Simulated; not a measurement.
# How long does B3LYP take for CH8BNO?

CH8BNO (SMILES BNC.O) has 12 atoms, and is taken here as neutral and with spin multiplicity 1. A geometry optimisation at the B3LYP-D4/6-31G* level (76 basis functions) finished in 2.0 min, on 1 thread of an Arm Neoverse V1.

Neighbour distances include: C–N 1.45 Å, B–N 1.38 Å, O–H 0.96 Å, N–H 1.01 Å. No bond of normal length joins CH6BN and H2O, which come within 2.28 Å. Single points, computed with an electronic-structure code. Each run used 2 threads of an Arm Neoverse V1.

| Method | Basis | Energy (hartree) | Wall time | Notes |
| --- | --- | --- | --- | --- |
| r²SCAN-D4 | def2-SVP (96 functions) | −197.49246 | 1.6 s | no search from other starts |
| HF | STO-3G (28 functions) | −194.00430 | 0.12 s |  |

No ratio is drawn from the two times, since the runs differ in settings.

Neighbour distances at the start include: C–N 1.45 Å, B–N 1.47 Å, O–H 0.97 to 0.99 Å, N–H 1.01 Å. No bond of normal length joins CH6BN and H2O, which come within 2.26 Å. Geometry optimisation, run with an electronic-structure code. Settings: 6-31G* (76 functions). B3LYP-D4 took 2.0 min on 1 thread of an Arm Neoverse V1. Result: energy −197.77275 hartree, dipole 1.35 D.

The B3LYP-D4/6-31G* run was launched with `dft run input.yaml --threads 1 --pin off --max-ram 2048MiB --backend cpu --events-out ev --progress --plain --runs-dir out`.

Each time is the wall time of a single run on a shared host, where other jobs can slow it. The program was a development build of December 2026, and later builds may differ in speed. Unless noted, its times include a search for a lower state from other starts. Results belong to these settings; their convergence is not shown here.
